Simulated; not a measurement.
# The cost of calculations on C7H7O

C7H7O (SMILES C#CC1=C[C+](OC)C1) has 15 atoms, and is taken here with a charge of +1 and with spin multiplicity 1. A run at the r²SCAN-D4/def2-SVP level (147 basis functions) needed 2.9 s, on 4 threads of an Arm Neoverse N1. Every run below took under ten seconds.

Neighbour distances: C–O 1.26 to 1.43 Å, C–C 1.21 to 1.53 Å, C–H 1.05 to 1.09 Å. Single points, computed with an electronic-structure code. Each run used 4 threads of an Arm Neoverse N1.
- r²SCAN-D4 (def2-SVP, 147 functions; no search from other starts): 2.9 s; energy −345.32324 hartree
- HF (STO-3G, 47 functions): 0.30 s; energy −339.42061 hartree

No cost ratio is given, since the runs differ in settings.

The r²SCAN-D4/def2-SVP run was launched with `dft run input.yaml --threads 4 --pin off --max-ram 7830MiB --events-out events.jsonl --progress --plain --runs-dir runs`.

Each time is the wall time of a single run on a host shared with other jobs, which makes it rough. The program was a development build of December 2026, and later builds may differ in speed. Unless noted, its times include a search for a lower state from other starts. Results belong to these settings; their convergence is not shown here.
